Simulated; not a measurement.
# Ti2Ga3 at 3 levels of theory: results, times and hardware

The system is a crystal of composition Ti2Ga3. A relaxation of cell and atoms at the r²SCAN level (10 atoms, 6×6×10 k mesh) needed 2.2 min, on 4 threads of an Intel Xeon Platinum 8375C (Ice Lake).

Starting cell: 10 atoms, space group P4/m, edges of 6.284, 6.284 and 4.010 Å, angles of 90°, 15.83 Å³ per atom. Relaxations of cell and atoms, run with an electronic-structure code. Settings: a 6×6×10 k mesh; no spin polarisation.

| Method | Basis | Relaxed volume (Å³/atom) | Gap (eV) | Wall time | Hardware | Notes |
| --- | --- | --- | --- | --- | --- | --- |
| PBE | PAW, 420 eV | 15.87 | none | 2.5 min | 1 thread, Intel Xeon 6975P-C (Granite Rapids) |  |
| PBEsol | PAW, 420 eV | 15.19 | none | 2.6 min | 2 threads, AMD EPYC 7B13 (Zen 3) | also fields on a grid |
| r²SCAN | PAW, 500 eV | 15.49 | none | 2.2 min | 4 threads, Intel Xeon Platinum 8375C (Ice Lake) |  |

No ratio to PBE is drawn for r²SCAN, since the runs differ in hardware and settings.

The r²SCAN run was launched with `dft run input.yaml --threads 4 --pin off --max-ram 10240MiB --backend cpu --events-out ev --progress --plain --runs-dir out`.

Each time is the wall time of a single run on a shared host, where other jobs can slow it. The program was a development build of December 2026, and later builds may differ in speed. Results belong to these settings; their convergence is not shown here.
